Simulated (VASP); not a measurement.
# VCuSe2: results and run times by method

The system is a crystal of composition VCuSe2 with a charge of −1 per cell. A run at the r²SCAN level (8 atoms, 5×5×5 k mesh) needed 11 min in VASP, with 1 MPI rank on an Intel Xeon.

Cell: 8 atoms, space group I-42d, edges of 5.663, 5.663 and 6.808 Å, angles of 65.4°, 65.4° and 90°, 22.07 Å³ per atom. Single points with forces and stress, computed with VASP 6.6.1. Each one ran with 1 MPI rank on an Intel Xeon.

| Method | Basis | k mesh | Gap (eV) | Largest force (eV/Å) | Wall time | Notes |
| --- | --- | --- | --- | --- | --- | --- |
| PBE+U+SOC | PAW (Cu, Se, V_sv), 600 eV | 4×4×4 | – | 0.135 | 21 min | U = 6 eV on Cu; noncollinear spin; also populations |
| r²SCAN | PAW (Cu, Se, V_sv), 660 eV | 5×5×5 | none | 0.263 | 11 min | no spin polarisation; also fields on a grid |

No ratio is drawn from the two times, since the runs differ in settings. The time of r²SCAN includes a first step with PBE, which took 3.7 min.

Each step of the r²SCAN run was launched with `mpirun -np 1 vasp_std > vasp.out`.

Each time is the wall time of a single run on a shared host, where other jobs can slow it. The results hold for the settings shown, and need not be converged.
